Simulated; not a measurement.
# The cost of calculations on CH9NSiSn

CH9NSiSn (SMILES N[CH]([SiH3])[SnH3]) has 13 atoms, and is taken here as neutral and with spin multiplicity 1. A run at the CCSD(T)/def2-TZVPP level (280 basis functions) finished in 5.4 min, on 4 threads of an Arm Neoverse V2.

Neighbour distances include: Sn–C 2.17 Å, Si–C 1.88 Å, C–N 1.47 Å, Sn–H 1.71 Å. Single points, computed with an electronic-structure code. Settings: core potential. Hardware for each run: 4 threads of an Arm Neoverse V2.

| Method | Basis | Energy (hartree) | Correlation energy (hartree) | HOMO–LUMO gap (eV) | Dipole (D) | Wall time | Notes |
| --- | --- | --- | --- | --- | --- | --- | --- |
| LDA | def2-TZVPP (280 functions) | −599.68472 | – | 4.43 | – | 1.4 s |  |
| revPBE-D4 | def2-TZVPP (280 functions) | −602.04777 | – | 4.59 | – | 2.2 s |  |
| B97M-V | def2-TZVPP (280 functions) | −601.98881 | – | 5.06 | – | 9.5 s |  |
| r²SCAN-D4 | def2-TZVPP (280 functions) | −602.06185 | – | 5.16 | 0.85 | 5.5 s | also forces |
| HSE06-D4 | def2-TZVPP (280 functions) | −601.82373 | – | 5.83 | – | 4.4 s |  |
| PBE0-D4 | def2-TZVPP (280 functions) | −601.83888 | – | 6.59 | – | 3.6 s |  |
| r²SCAN0-D4 | def2-TZVPP (280 functions) | −602.02108 | – | 7.00 | – | 7.0 s |  |
| PBE-QIDH | def2-TZVPP (280 functions) | −601.53806 | – | – | – | 8.5 s | 11 frozen orbitals |
| MP2 | def2-QZVPP (536 functions) | −600.96768 | −1.11206 | – | – | 32 s | 11 frozen orbitals |
| RPA@PBE | def2-TZVPP (280 functions) | −601.20018 | −1.42125 | – | – | 10 s | 11 frozen orbitals |
| CCSD(T) | def2-TZVPP (280 functions) | −600.78153 | −0.94157 | – | – | 5.4 min | 11 frozen orbitals |

At the same numerical settings on the same kind of machine, PBE-QIDH/def2-TZVPP took about 6.1 times as long as LDA/def2-TZVPP, RPA@PBE/def2-TZVPP about 7.2 times and CCSD(T)/def2-TZVPP about 230 times. No ratio to LDA/def2-TZVPP is drawn for r²SCAN-D4/def2-TZVPP or MP2/def2-QZVPP, since the runs differ in settings.

The CCSD(T)/def2-TZVPP run was launched with `dft run in.yaml --threads 4 --pin off --events-out ev --progress --plain --max-ram 10444MiB`.

Times are wall-clock times, each measured once on a host shared with other jobs, which makes it rough. The times of the program are those of a development build of December 2026. Unless noted, its times include a search for a lower state from other starts. The results hold for the settings shown, and need not be converged.
